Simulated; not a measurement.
# C5H3FOS: results and run times by method

C5H3FOS (SMILES O=Cc1ccc(F)s1) has 11 atoms, and is taken here as neutral and with spin multiplicity 1. A run at the CCSD(T)/def2-SVP level (131 basis functions) took 43 s, on 2 threads of an Arm Neoverse V2.

Neighbour distances include: C–S 1.73 to 1.75 Å, C–F 1.32 Å, C–O 1.21 Å, C–C 1.37 to 1.46 Å. Single points, run with an electronic-structure code. Each run used 2 threads of an Arm Neoverse V2.

| Method | Basis | Energy (hartree) | Correlation energy (hartree) | Wall time | Notes |
| --- | --- | --- | --- | --- | --- |
| MP2 | def2-TZVPP (301 functions) | −764.46124 | −1.42523 | 15 s | 12 frozen orbitals |
| CCSD(T) | def2-SVP (131 functions) | −763.68028 | −1.21597 | 43 s | 12 frozen orbitals |

No cost ratio is given, since the runs differ in settings.

Another geometry was used too. Neighbour distances include: C–S 1.72 to 1.74 Å, C–F 1.33 Å, C–O 1.21 Å, C–C 1.36 to 1.44 Å. Single point, run with an electronic-structure code. Settings: def2-SVP (131 functions); no search from other starts. r²SCAN-D4 took 3.3 s on 2 threads of an Arm Neoverse V2. Result: energy −764.95366 hartree, HOMO–LUMO gap 3.51 eV.

The CCSD(T)/def2-SVP run was launched with `dft run input.yaml --threads 2 --pin off --max-ram 5220MiB --events-out events.jsonl --progress --plain --runs-dir runs`.

Each time is the wall time of a single run on a host shared with other jobs, which makes it rough. The program was a development build of December 2026, and later builds may differ in speed. Unless noted, its times include a search for a lower state from other starts. Results belong to these settings; their convergence is not shown here.
